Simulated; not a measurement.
# NaH4O2Cl at 2 levels of theory: results, times and hardware

The system is a periodic cell of composition NaH4O2Cl. A run at the r²SCAN level (32 atoms, 4×3×4 k mesh) finished in 2.8 min, on 1 thread of an Arm Neoverse V1.

Cell: 32 atoms, space group P2_1/c, edges of 6.462, 10.185 and 6.604 Å, angles of 90°, 114.8° and 90°, 12.33 Å³ per atom. Single points with forces, stress, populations and field gradients, computed with an electronic-structure code. Settings: a 4×3×4 k mesh; no spin polarisation. Each run used 1 thread of an Arm Neoverse V1.

| Method | Basis | Gap (eV) | Pressure (GPa) | Largest force (eV/Å) | Wall time | Notes |
| --- | --- | --- | --- | --- | --- | --- |
| PBE | PAW, 420 eV | 4.93 | 0.0 | 0.114 | 92 s | also fields on a grid |
| r²SCAN | PAW, 500 eV | 5.51 | −2.1 | 0.548 | 2.8 min |  |

No ratio is drawn from the two times, since the runs differ in settings.

The r²SCAN run was launched with `dft run input.yaml --threads 1 --pin off --max-ram 2560MiB --backend cpu --events-out ev --progress --plain --runs-dir out`.

Times are wall-clock times, each measured once on a host shared with other jobs, which makes it rough. The times of the program are those of a development build of December 2026. Gaps are read on the k mesh, which can miss the band edges. Results belong to these settings; their convergence is not shown here.
